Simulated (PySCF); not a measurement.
# The cost of calculations on C12H10O6

C12H10O6 (SMILES COC1=CC(=O)c2c(O)cc(OC)c(O)c2C1=O) has 28 atoms, and is taken here as neutral and with spin multiplicity 1. An NMR calculation at the B3LYP/pcSseg-1 level (356 basis functions) took 4.7 min in PySCF, on 1 thread of an AMD EPYC 9R14 (Zen 4).

Neighbour distances: C–O 1.23 to 1.41 Å, C–C 1.35 to 1.49 Å, O–H 0.99 to 1.00 Å, C–H 1.08 to 1.10 Å. NMR calculations, run with PySCF 2.14.0 (with in-house routines). Settings: pcSseg-1 (356 functions); density fitting. Each one ran with 1 thread of an AMD EPYC 9R14 (Zen 4).
- PBE: 4.6 min; mean C shielding 51.7 ppm, mean H shielding 25.22 ppm, HOMO–LUMO gap 1.60 eV
- B3LYP: 4.7 min; mean C shielding 47.5 ppm, mean H shielding 25.44 ppm, HOMO–LUMO gap 2.83 eV
- PBE0 (also fields on a grid): 5.0 min; mean C shielding 53.8 ppm, mean H shielding 25.31 ppm, HOMO–LUMO gap 3.14 eV

No ratio to PBE is drawn for B3LYP or PBE0, because of different settings or possibly different loads on the hosts. A busy host probably lengthened the runs of PBE, B3LYP and PBE0.

Times are wall-clock times, each measured once on a shared host, where other jobs can slow it. The results hold for the settings shown, and need not be converged.
